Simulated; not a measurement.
The cost of calculations on C2H8AlNSi

C2H8AlNSi has 13 atoms, and is taken here with a charge of −1 and with spin multiplicity 2. A run at the B2GP-PLYP/6-31G* level (94 basis functions) finished in 25 s, on 4 threads of an Arm Neoverse V2. Every run below took under a minute.

Neighbour distances include: Si–C 1.89 Å, Al–C 1.98 Å, C–N 1.26 to 1.43 Å, Si–H 1.49 Å. Single points with forces, computed with an electronic-structure code. Settings: 6-31G* (94 functions); unrestricted. Each run used 4 threads of an Arm Neoverse V2.

Method       Energy (hartree)  Wall time  Notes
PBE0-D3(BJ)  −667.21477        1.6 s
B2GP-PLYP    −667.04859        25 s       13 frozen orbitals

No cost ratio is given, since the runs differ in settings.

The B2GP-PLYP run was launched with:
    dft run in.yaml --threads 4 --pin off --events-out ev --progress --plain --max-ram 10444MiB

Times are wall-clock times, each measured once on a shared host, where other jobs can slow it. The times of the program are those of a development build of December 2026. Unless noted, its times include a search for a lower state from other starts. Results belong to these settings; their convergence is not shown here.
